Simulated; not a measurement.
# How long does CCSD(T) take for C4H11BO?

C4H11BO has 17 atoms, and is taken here with a charge of +1 and with spin multiplicity 2. A run at the CCSD(T)/def2-SVP level (139 basis functions) finished in 16 s, on one NVIDIA H100 GPU and 2 threads of an AMD EPYC 7R13 (Zen 3), building on an earlier run. Every run below took under a minute.

Neighbour distances include: C–O 1.46 to 1.47 Å, B–O 1.63 Å, C–C 1.52 to 1.54 Å, C–H 1.11 Å. Single points, run with an electronic-structure code. Settings: unrestricted; no search from other starts.

| Method | Basis | Energy (hartree) | Correlation energy (hartree) | Wall time | Hardware | Notes |
| --- | --- | --- | --- | --- | --- | --- |
| PBE-D4 | def2-TZVP (252 functions) | −258.49638 | – | 9.5 s | 2 threads, AMD EPYC 7R13 (Zen 3) | started from an earlier run |
| LC-ωPBE | def2-TZVP (252 functions) | −258.65642 | – | 22 s | 2 threads, AMD EPYC 7R13 (Zen 3) | started from an earlier run |
| PBE0-D4 | def2-TZVP (252 functions) | −258.51946 | – | 22 s | 2 threads, AMD EPYC 7R13 (Zen 3) |  |
| CCSD(T) | def2-SVP (139 functions) | −257.78514 | −0.93851 | 16 s | 1 × NVIDIA H100 + 2 threads, AMD EPYC 7R13 (Zen 3) | 6 frozen orbitals; started from an earlier run |

No ratio to PBE-D4/def2-TZVP is drawn for LC-ωPBE/def2-TZVP, PBE0-D4/def2-TZVP or CCSD(T)/def2-SVP, because of different hardware or settings or a start from an earlier run. A busy host probably lengthened the run of CCSD(T)/def2-SVP.

The CCSD(T)/def2-SVP run was launched with `dft run in.yaml --threads 2 --pin off --events-out ev --progress --plain --max-ram 32768MiB --backend cuda --devices 0, --max-vram 18GiB`.

Times are wall-clock times, each measured once on a shared host, where other jobs can slow it. Other jobs may have used the GPU too. The program was a development build of December 2026, and later builds may differ in speed. Results belong to these settings; their convergence is not shown here.
